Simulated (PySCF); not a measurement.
# Timings for C4H14GaN: KT2 and PBE0

C4H14GaN (SMILES CC[CH](C)[GaH2-][NH3+]) has 20 atoms, and is taken here as neutral and with spin multiplicity 1. An NMR calculation at the PBE0/pcSseg-1 level (196 basis functions) finished in 42 s in PySCF, on 1 thread of an Arm Neoverse V1. Every run below took under a minute.

Neighbour distances include: Ga–N 2.19 Å, Ga–C 2.05 Å, C–C 1.52 to 1.53 Å, Ga–H 1.56 to 1.57 Å. NMR calculations, computed with PySCF 2.14.0 (with in-house routines). Settings: pcSseg-1 (196 functions); density fitting. Each one ran with 1 thread of an Arm Neoverse V1.

| Method | Mean C shielding (ppm) | Mean H shielding (ppm) | HOMO–LUMO gap (eV) | Wall time | Notes |
| --- | --- | --- | --- | --- | --- |
| KT2 | 156.1 | 29.59 | 4.82 | 24 s | continuum solvent, cyclohexane |
| PBE0 | 159.2 | 29.80 | 6.57 | 42 s | also field gradients and fields on a grid |

No cost ratio is given, since the runs differ in settings.

Times are wall-clock times, each measured once on a host shared with other jobs, which makes it rough. The results hold for the settings shown, and need not be converged.
